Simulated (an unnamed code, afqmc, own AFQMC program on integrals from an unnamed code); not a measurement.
# How long does CCSD(T) take for GeHO?

GeHO has 3 atoms, and is taken here with a charge of +1 and with spin multiplicity 5, which need not be its ground state. A run at the CCSD(T)/def2-QZVPP level (176 basis functions) needed 14 s in the unnamed code, on one NVIDIA H100 GPU and 1 thread of an AMD EPYC 7R13 (Zen 3).

Neighbour distances: Ge–O 1.86 Å, Ge–H 1.56 Å. Single points, run with the unnamed code. Settings: unrestricted.

| Method | Basis | Energy (hartree) | Correlation energy (hartree) | Wall time | Hardware | Notes |
| --- | --- | --- | --- | --- | --- | --- |
| PBE | cc-pVDZ (46 functions) | −2151.79755 | – | 2.8 s | 1 thread, AMD EPYC 7R13 (Zen 3) |  |
| r²SCAN | cc-pVDZ (46 functions) | −2152.15156 | – | 2.4 s | 1 thread, Intel Xeon 6975P-C (Granite Rapids) |  |
| HF | cc-pVDZ (46 functions) | −2150.30825 | – | 1.6 s | 1 thread, AMD EPYC 7R13 (Zen 3) |  |
| B3LYP | cc-pVDZ (46 functions) | −2152.23855 | – | 1.9 s | 1 thread, AMD EPYC 7R13 (Zen 3) |  |
| PBE0 | cc-pVDZ (46 functions) | −2151.85811 | – | 1.2 s | 1 thread, Intel Xeon 6975P-C (Granite Rapids) |  |
| ωB97X-V | cc-pVDZ (46 functions) | −2151.96922 | – | 4.2 s | 1 thread, AMD EPYC 7R13 (Zen 3) |  |
| B2PLYP | cc-pVDZ (46 functions) | −2151.72133 | – | 2.3 s | 1 thread, AMD EPYC 7R13 (Zen 3) | 15 frozen orbitals |
| RPA@PBE | cc-pVDZ (46 functions) | −2150.58560 | −0.32549 | 3.9 s | 1 thread, AMD EPYC 7R13 (Zen 3) | 15 frozen orbitals |
| CCSD(T) | cc-pVDZ (46 functions) | −2150.48864 | −0.18039 | 4.5 s | 1 thread, AMD EPYC 7R13 (Zen 3) | 15 frozen orbitals; also forces |
| CCSD(T) | def2-QZVPP (176 functions) | −2150.66482 | −0.24792 | 14 s | 1 × NVIDIA H100 + 1 thread, AMD EPYC 7R13 (Zen 3) | 15 frozen orbitals |
| CCSDT(Q) | cc-pVDZ (46 functions) | −2150.48962 | −0.18136 | 14 s | 1 thread, AMD EPYC 7R13 (Zen 3) | 15 frozen orbitals |
| CCSDTQ | cc-pVDZ (46 functions) | −2150.48964 | −0.18138 | 32 s | 1 × NVIDIA H100 + 2 threads, AMD EPYC 7R13 (Zen 3) | 15 frozen orbitals |

No ratio to PBE/cc-pVDZ is drawn for the higher levels, because of different hardware or settings or searches for a lower state. CCSDTQ/cc-pVDZ lies 1.00 millihartree below CCSD(T)/cc-pVDZ.

The geometry is the same as above. Single point, computed with afqmc (an in-house AFQMC program). Settings: cc-pVDZ (46 functions); unrestricted; 10 correlated electrons; integrals made beforehand. AFQMC/CISD (phaseless, with the CISD trial state; statistical error 0.31 millihartree) result: energy −2150.48948 hartree.

The CCSD(T)/def2-QZVPP run was launched with `dft run in.yaml --threads 1 --pin off --events-out ev --progress --plain --max-ram 16896MiB --backend cuda --devices 0, --max-vram 18GiB`.

Each time is the wall time of a single run on a host shared with other jobs, which makes it rough. Other jobs may have used the GPU too. The times of the unnamed code are those of a development build of December 2026. Unless noted, its times include a search for a lower state from other starts. The results hold for the settings shown, and need not be converged.
